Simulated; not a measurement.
# CH3Si3 at 2 levels of theory: results, times and hardware

CH3Si3 (SMILES C1=[Si]=[Si-][SiH2]1) has 7 atoms, and is taken here with a charge of −1 and with spin multiplicity 1. A run at the r²SCAN-D4/def2-SVPD level (116 basis functions) needed 4.2 s, on 2 threads of an Arm Neoverse N1. Every run below took under ten seconds.

Neighbour distances: Si–Si 2.27 to 2.29 Å, Si–C 1.83 to 1.84 Å, Si–H 1.53 to 1.54 Å, C–H 1.10 Å. Single points, run with an electronic-structure code. Each run used 2 threads of an Arm Neoverse N1.
- r²SCAN-D4 (def2-SVPD, 116 functions; no search from other starts): 4.2 s; energy −907.94529 hartree, HOMO–LUMO gap 1.68 eV
- HF (STO-3G, 35 functions): 0.22 s; energy −895.62201 hartree

No cost ratio is given, since the runs differ in settings. The highest filled level lies above zero in at least one run, where the extra charge is then held only by the finite basis.

The r²SCAN-D4/def2-SVPD run was launched with `dft run input.yaml --threads 2 --pin off --max-ram 4350MiB --events-out events.jsonl --progress --plain --runs-dir runs`.

Each time is the wall time of a single run on a host shared with other jobs, which makes it rough. The times of the program are those of a development build of December 2026. Unless noted, its times include a search for a lower state from other starts. Results belong to these settings; their convergence is not shown here.
